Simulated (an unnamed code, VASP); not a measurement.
# VCO3: results and run times by method

The system is a crystal of composition VCO3. A relaxation of cell and atoms at the r²SCAN level (5 atoms, 6×6×6 k mesh) took 42 s in the unnamed code, on 1 thread of an Arm Neoverse V2.

Starting cell: 5 atoms, space group Pm-3m, edges of 3.625 Å, angles of 90°, 9.53 Å³ per atom. Relaxation of cell and atoms, computed with the unnamed code. Further output: populations. Settings: plane waves to 500 eV with PAW; a 6×6×6 k mesh; spin-polarised. r²SCAN took 42 s on 1 thread of an Arm Neoverse V2. Result: relaxed volume 10.03 Å³/atom, no gap, net moment 0.99 μB.

Starting cell: 5 atoms, space group Pm-3m, edges of 3.671 Å, angles of 90°, 9.90 Å³ per atom. Relaxation of cell and atoms, run with VASP 6.6.1. Further output: populations. Settings: plane waves to 600 eV with PAW (C, O, V_sv); a 10×10×10 k mesh; spin-polarised; PBEsol. Result: relaxed volume 9.93 Å³/atom, no gap, net moment 0.94 μB.

The r²SCAN run was launched with `dft run input.yaml --threads 1 --pin off --max-ram 2560MiB --backend cpu --events-out ev --progress --plain --runs-dir out`.

Each time is the wall time of a single run on a shared host, where other jobs can slow it. The unnamed code was a development build of December 2026, and later builds may differ in speed. With spin, its times can include a search for a lower state. Some runs may not have reached the lowest state. Results belong to these settings; their convergence is not shown here.
